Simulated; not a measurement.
# Timings for C4H4N2O2: r²SCAN, CCSD(T) and more

C4H4N2O2 (SMILES O=C(O)c1cc[nH]n1) has 12 atoms, and is taken here as neutral and with spin multiplicity 1. A run at the CCSD(T)/def2-SVP level (132 basis functions) took 27 s, on 4 threads of an Arm Neoverse V1. Every run below took under a minute.

Neighbour distances include: C–O 1.21 to 1.36 Å, N–N 1.33 Å, C–N 1.34 to 1.36 Å, C–C 1.38 to 1.48 Å. Single points, computed with an electronic-structure code. Hardware for each run: 4 threads of an Arm Neoverse V1.
- MP2 (def2-TZVPP, 304 functions; 8 frozen orbitals): 8.1 s; energy −414.06995 hartree, correlation energy −1.49355 hartree
- CCSD(T) (def2-SVP, 132 functions; 8 frozen orbitals): 27 s; energy −413.37627 hartree, correlation energy −1.27939 hartree

No cost ratio is given, since the runs differ in settings.

Another geometry was used too. Neighbour distances include: C–O 1.20 to 1.35 Å, N–N 1.32 Å, C–N 1.33 to 1.35 Å, C–C 1.37 to 1.47 Å. Single point, run with an electronic-structure code. Settings: def2-SVP (132 functions); no search from other starts. r²SCAN-D4 took 1.5 s on 4 threads of an Arm Neoverse V1. Result: energy −414.25930 hartree.

The CCSD(T)/def2-SVP run was launched with `dft run input.yaml --threads 4 --pin off --max-ram 7830MiB --events-out events.jsonl --progress --plain --runs-dir runs`.

Each time is the wall time of a single run on a host shared with other jobs, which makes it rough. The times of the program are those of a development build of December 2026. Unless noted, its times include a search for a lower state from other starts. Results belong to these settings; their convergence is not shown here.
